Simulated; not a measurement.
# Timings for CH8InNSi2: LDA, CCSD(T) and more

CH8InNSi2 (SMILES [InH2][CH2]N1[SiH2][SiH2]1) has 13 atoms, and is taken here as neutral and with spin multiplicity 1. A run at the CCSD(T)/def2-TZVPP level (308 basis functions) finished in 6.0 s, on one NVIDIA H100 GPU and 2 threads of an AMD EPYC 7R13 (Zen 3). Every run below took under ten seconds.

Neighbour distances include: In–C 2.18 Å, Si–Si 2.23 Å, Si–N 1.74 Å, C–N 1.46 Å. Single points, run with an electronic-structure code. Settings: core potential. Each run used one NVIDIA H100 GPU and 2 threads of an AMD EPYC 7R13 (Zen 3).

| Method | Basis | Energy (hartree) | Correlation energy (hartree) | HOMO–LUMO gap (eV) | Dipole (D) | Wall time | Notes |
| --- | --- | --- | --- | --- | --- | --- | --- |
| LDA | def2-TZVPP (308 functions) | −863.29790 | – | 2.71 | – | 2.1 s |  |
| revPBE-D4 | def2-TZVPP (308 functions) | −866.72315 | – | 2.92 | – | 2.4 s |  |
| B97M-V | def2-TZVPP (308 functions) | −866.64147 | – | 3.06 | – | 3.9 s |  |
| r²SCAN-D4 | def2-TZVPP (308 functions) | −866.75400 | – | 3.26 | 1.13 | 2.9 s | also forces |
| HSE06-D4 | def2-TZVPP (308 functions) | −866.41900 | – | 3.85 | – | 2.3 s |  |
| PBE0-D4 | def2-TZVPP (308 functions) | −866.43984 | – | 4.59 | – | 2.2 s |  |
| r²SCAN0-D4 | def2-TZVPP (308 functions) | −866.70102 | – | 4.86 | – | 2.6 s |  |
| B2PLYP | def2-TZVPP (308 functions) | −866.24513 | – | – | – | 2.7 s | 16 frozen orbitals |
| MP2 | def2-QZVPP (576 functions) | −865.21970 | −1.15255 | – | – | 3.7 s | 16 frozen orbitals |
| RPA@PBE | def2-TZVPP (308 functions) | −865.49007 | −1.52695 | – | – | 5.0 s | 16 frozen orbitals |
| CCSD(T) | def2-TZVPP (308 functions) | −865.04951 | −1.00637 | – | – | 6.0 s | 16 frozen orbitals |

No ratio to LDA/def2-TZVPP is drawn for the higher levels, because of different settings or a GPU on a shared host.

The CCSD(T)/def2-TZVPP run was launched with `dft run in.yaml --threads 2 --pin off --events-out ev --progress --plain --max-ram 20480MiB --backend cuda --devices 0, --max-vram 18GiB`.

Each time is the wall time of a single run on a host shared with other jobs, which makes it rough. Other jobs may have used the GPU too. The times of the program are those of a development build of December 2026. Unless noted, its times include a search for a lower state from other starts. Results belong to these settings; their convergence is not shown here.
